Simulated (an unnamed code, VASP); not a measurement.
# MoRu19: results and run times by method

The system is a slab of composition MoRu19. A relaxation of the atoms at the r²SCAN+rVV10 level (20 atoms, 9×9×1 k mesh) took 7.1 min in the unnamed code, on 4 threads of an Intel Xeon Platinum 8375C (Ice Lake).

Starting cell: 20 atoms, edges of 5.392, 5.392 and 20.519 Å, angles of 90°, 90° and 120°. Relaxation of the atoms, computed with the unnamed code. Further output: fields on a grid. Settings: plane waves to 500 eV with PAW (an earlier set); a 9×9×1 k mesh; no spin polarisation. r²SCAN+rVV10 took 7.1 min on 4 threads of an Intel Xeon Platinum 8375C (Ice Lake). Result: no gap.

Another structure of this composition, at the start: 20 atoms, edges of 5.349, 5.349 and 20.451 Å, angles of 90°, 90° and 120°. Relaxation of the atoms, computed with VASP 6.6.1. Settings: plane waves to 450 eV with PAW (Mo_sv, Ru_pv); a 6×6×1 k mesh; no spin polarisation; LDA. Result: no gap.

A busy host probably lengthened the run of LDA.

The r²SCAN+rVV10 run was launched with `dft run input.yaml --threads 4 --pin off --max-ram 10240MiB --backend cpu --events-out ev --progress --plain --runs-dir out`.

Each time is the wall time of a single run on a host shared with other jobs, which makes it rough. The unnamed code was a development build of December 2026, and later builds may differ in speed. Results belong to these settings; their convergence is not shown here.
